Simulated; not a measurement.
# Timings for CHGeNaSi: HF and r²SCAN

CHGeNaSi (SMILES [Ge][C]1[Na][SiH]1) has 5 atoms, and is taken here as neutral and with spin multiplicity 3, which need not be its ground state. A run at the r²SCAN-D4/def2-SVP level (84 basis functions) took 6.0 s, on 2 threads of an Intel Xeon at 2.5 GHz (Skylake/Cascade Lake). Every run below took under ten seconds.

Neighbour distances include: Ge–C 1.78 Å, Na–Si 2.85 Å, Si–C 1.78 Å, Na–C 2.68 Å. Single points, computed with an electronic-structure code. Settings: unrestricted. Hardware for each run: 2 threads of an Intel Xeon at 2.5 GHz (Skylake/Cascade Lake).
- r²SCAN-D4 (def2-SVP, 84 functions; no search from other starts): 6.0 s; energy −2566.86288 hartree
- HF (STO-3G, 42 functions): 5.4 s; energy −2534.96878 hartree

No ratio is drawn from the two times, since the runs differ in settings. ⟨S²⟩ of the unrestricted determinant reaches 2.78, against 2.00 for a pure spin state.

The r²SCAN-D4/def2-SVP run was launched with `dft run input.yaml --threads 2 --pin off --max-ram 4350MiB --events-out events.jsonl --progress --plain --runs-dir runs`.

Each time is the wall time of a single run on a host shared with other jobs, which makes it rough. The times of the program are those of a development build of December 2026. Unless noted, its times include a search for a lower state from other starts. Results belong to these settings; their convergence is not shown here.
